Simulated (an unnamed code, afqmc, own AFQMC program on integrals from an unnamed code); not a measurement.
# AlGeH: results and run times by method

AlGeH has 3 atoms, and is taken here as neutral and with spin multiplicity 3, which need not be its ground state. A run at the full CI/cc-pVDZ level (50 basis functions) took 38 s in the unnamed code, on one NVIDIA H100 GPU and 5 threads of an AMD EPYC 7R13 (Zen 3).

Neighbour distances: Al–Ge 2.45 Å, Ge–H 1.69 Å. Single points, computed with the unnamed code.

| Method | Basis | Energy (hartree) | Correlation energy (hartree) | Wall time | Hardware | Notes |
| --- | --- | --- | --- | --- | --- | --- |
| PBE | cc-pVTZ (91 functions) | −2319.57131 | – | 2.2 s | 1 thread, AMD EPYC 7R13 (Zen 3) | unrestricted |
| r²SCAN | cc-pVTZ (91 functions) | −2319.98120 | – | 5.5 s | 1 thread, AMD EPYC 7R13 (Zen 3) | unrestricted |
| HF | cc-pVTZ (91 functions) | −2317.86881 | – | 2.1 s | 1 thread, AMD EPYC 7R13 (Zen 3) | unrestricted |
| B3LYP | cc-pVTZ (91 functions) | −2320.08847 | – | 2.7 s | 1 thread, AMD EPYC 7R13 (Zen 3) | unrestricted |
| PBE0 | cc-pVTZ (91 functions) | −2319.64391 | – | 2.5 s | 1 thread, AMD EPYC 7R13 (Zen 3) | unrestricted |
| ωB97M-V | cc-pVTZ (91 functions) | −2319.88551 | – | 11 s | 1 thread, AMD EPYC 7R13 (Zen 3) | unrestricted |
| B2PLYP | cc-pVTZ (91 functions) | −2319.48704 | – | 4.1 s | 1 thread, AMD EPYC 7R13 (Zen 3) | 19 frozen orbitals; unrestricted |
| RPA@PBE | cc-pVTZ (91 functions) | −2318.13923 | −0.30257 | 2.5 s | 1 thread, AMD EPYC 7R13 (Zen 3) | 19 frozen orbitals; unrestricted |
| CCSD(T) | cc-pVTZ (91 functions) | −2318.04525 | −0.17643 | 8.5 s | 1 thread, AMD EPYC 7R13 (Zen 3) | 19 frozen orbitals; unrestricted |
| CCSDT(Q) | cc-pVTZ (91 functions) | −2318.04747 | −0.17866 | 8.0 s | 1 × NVIDIA H100 + 2 threads, AMD EPYC 7R13 (Zen 3) | 19 frozen orbitals; unrestricted |
| CCSDTQ | cc-pVDZ (50 functions) | −2317.94294 | −0.15352 | 14 s | 1 × NVIDIA H100 + 5 threads, AMD EPYC 7R13 (Zen 3) | 19 frozen orbitals; unrestricted |
| full CI | cc-pVDZ (50 functions) | −2317.94279 | – | 38 s | 1 × NVIDIA H100 + 5 threads, AMD EPYC 7R13 (Zen 3) | 19 frozen orbitals; restricted open-shell |

No ratio to PBE/cc-pVTZ is drawn for the higher levels, because of different hardware or settings or searches for a lower state. CCSDT(Q)/cc-pVTZ lies 2.22 millihartree below CCSD(T)/cc-pVTZ.

The geometry is the same as above. Single point, computed with afqmc (an in-house AFQMC program). Settings: cc-pVDZ (50 functions); unrestricted; 8 correlated electrons; integrals made beforehand. AFQMC/HF (phaseless, with the HF trial state; statistical error 1.32 millihartree) result: energy −2317.94027 hartree.

The full CI/cc-pVDZ run was launched with `dft run in.yaml --threads 5 --pin off --events-out ev --progress --plain --max-ram 130560MiB --backend cuda --devices 0, --max-vram 75GiB`.

Each time is the wall time of a single run on a shared host, where other jobs can slow it. Other jobs may have used the GPU too. The unnamed code was a development build of December 2026, and later builds may differ in speed. Unless noted, its times include a search for a lower state from other starts. The results hold for the settings shown, and need not be converged.
